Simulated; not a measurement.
# The cost of calculations on MgSiNH4

MgSiNH4 has 7 atoms, and is taken here with a charge of −1 and with spin multiplicity 1. A run at the CCSD(T)/def2-TZVPPD level (188 basis functions) needed 22 s, on 2 threads of an AMD EPYC 9R45 (Zen 5). Every run below took under a minute.

Neighbour distances: Mg–Si 2.55 Å, Si–N 2.14 Å, Mg–H 1.79 Å, N–H 1.01 Å. Single points, run with an electronic-structure code. Settings: def2-TZVPPD (188 functions). Each run used 2 threads of an AMD EPYC 9R45 (Zen 5).
- PBE-D4: 1.4 s; energy −546.36018 hartree
- r²SCAN-D4: 2.0 s; energy −546.60441 hartree
- B3LYP-D4: 1.8 s; energy −546.74956 hartree
- PBE0-D4: 1.4 s; energy −546.40355 hartree, HOMO–LUMO gap 1.36 eV
- ωB97M-V: 9.0 s; energy −546.62544 hartree
- CCSD(T) (7 frozen orbitals): 22 s; energy −545.87970 hartree, correlation energy −0.62945 hartree

With matching settings and hardware, r²SCAN-D4 took about 1.5 times as long as PBE-D4, ωB97M-V about 6.7 times and CCSD(T) about 16 times. The highest filled level lies above zero in at least one run, where the extra charge is then held only by the finite basis.

The CCSD(T) run was launched with `dft run in.yaml --threads 2 --pin off --events-out ev --progress --plain --max-ram 4352MiB`.

Times are wall-clock times, each measured once on a host shared with other jobs, which makes it rough. The program was a development build of December 2026, and later builds may differ in speed. Unless noted, its times include a search for a lower state from other starts. Results belong to these settings; their convergence is not shown here.
